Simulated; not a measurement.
What PBE and CCSD(T) cost for CH5AlMg

CH5AlMg has 8 atoms, and is taken here as neutral and with spin multiplicity 1. A run at the CCSD(T)/def2-TZVPP level (175 basis functions) needed 30 s, on 2 threads of an Arm Neoverse V2.

Neighbour distances: Mg–Al 3.05 Å, Al–C 1.96 Å, Al–H 1.60 Å, C–H 1.09 to 1.10 Å. Single points, computed with an electronic-structure code. Settings: def2-TZVPP (175 functions). Hardware for each run: 2 threads of an Arm Neoverse V2.

Method     Energy (hartree)  Correlation energy (hartree)  HOMO–LUMO gap (eV)  Wall time  Notes
PBE-D4     −483.30006        –                             –                   1.7 s
r²SCAN-D4  −483.53401        –                             –                   3.4 s
B3LYP-D4   −483.68521        –                             –                   1.9 s
PBE0-D4    −483.35053        –                             4.04                2.1 s
ωB97M-V    −483.55914        –                             –                   7.5 s
CCSD(T)    −482.83141        −0.52538                      –                   30 s       7 frozen orbitals

With matching settings and hardware, r²SCAN-D4 took about 2.0 times as long as PBE-D4, ωB97M-V about 4.5 times and CCSD(T) about 18 times.

The CCSD(T) run was launched with:
    dft run in.yaml --threads 2 --pin off --events-out ev --progress --plain --max-ram 4352MiB

Each time is the wall time of a single run on a host shared with other jobs, which makes it rough. The times of the program are those of a development build of December 2026. Unless noted, its times include a search for a lower state from other starts. The results hold for the settings shown, and need not be converged.
